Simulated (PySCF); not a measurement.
# Timings for C14H10O4Se2: PBE, B3LYP and more

C14H10O4Se2 (SMILES O=C(O)c1ccccc1[Se][Se]c1ccccc1C(=O)O) has 30 atoms, and is taken here as neutral and with spin multiplicity 1. An NMR calculation at the B3LYP/pcSseg-1 level (438 basis functions) needed 4.8 min in PySCF, on 1 thread of an AMD EPYC 9R14 (Zen 4).

Neighbour distances include: Se–Se 2.33 Å, C–Se 1.91 to 1.93 Å, C–O 1.21 to 1.34 Å, C–C 1.38 to 1.47 Å. NMR calculations, computed with PySCF 2.14.0 (with in-house routines). Settings: pcSseg-1 (438 functions); density fitting. Each run used 1 thread of an AMD EPYC 9R14 (Zen 4).

| Method | Mean C shielding (ppm) | Mean H shielding (ppm) | HOMO–LUMO gap (eV) | Wall time |
| --- | --- | --- | --- | --- |
| PBE | 40.8 | 24.03 | 2.29 | 7.6 min |
| B3LYP | 36.6 | 24.17 | 3.76 | 4.8 min |
| PBE0 | 42.6 | 23.92 | 4.15 | 10 min |

No ratio to PBE is drawn for B3LYP or PBE0, because of possibly different loads on the hosts. A busy host probably lengthened the runs of PBE and PBE0.

Each time is the wall time of a single run on a shared host, where other jobs can slow it. The results hold for the settings shown, and need not be converged.
